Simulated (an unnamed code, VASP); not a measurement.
# What HSE06 cost for Ca3F6

The system is a slab of composition Ca3F6. A run at the HSE06 level (9 atoms, 4×4×1 k mesh) needed 13 s in the unnamed code, on one NVIDIA GB300 GPU and 8 threads of an Arm Neoverse V2.

Cell: 9 atoms, edges of 3.833, 3.833 and 20.825 Å, angles of 90°, 90° and 120°. Single point with forces, populations and analysis of states, run with the unnamed code. Settings: plane waves to 420 eV with PAW; a 4×4×1 k mesh; no spin polarisation. HSE06 took 13 s on one NVIDIA GB300 GPU and 8 threads of an Arm Neoverse V2. Result: gap 8.62 eV, largest force 0.121 eV/Å.

The cell is the same as above. Single point with forces and stress, run with VASP 6.6.1. Settings: plane waves to 520 eV with PAW (Ca_sv, F); a 6×6×1 k mesh; no spin polarisation; PBEsol. Result: gap 6.79 eV, largest force 0.061 eV/Å.

The HSE06 run was launched with `dft run in.yaml --threads 8 --pin off --max-ram 118750MiB --runs-dir r --events-out ev --progress --plain --backend cuda --devices 0,`.

Times are wall-clock times, each measured once on a host shared with other jobs, which makes it rough. Other jobs may have used the GPU too. The times of the unnamed code are those of a development build of December 2026. Gaps lie between the cell's highest filled and lowest empty level on the k mesh. Results belong to these settings; their convergence is not shown here.
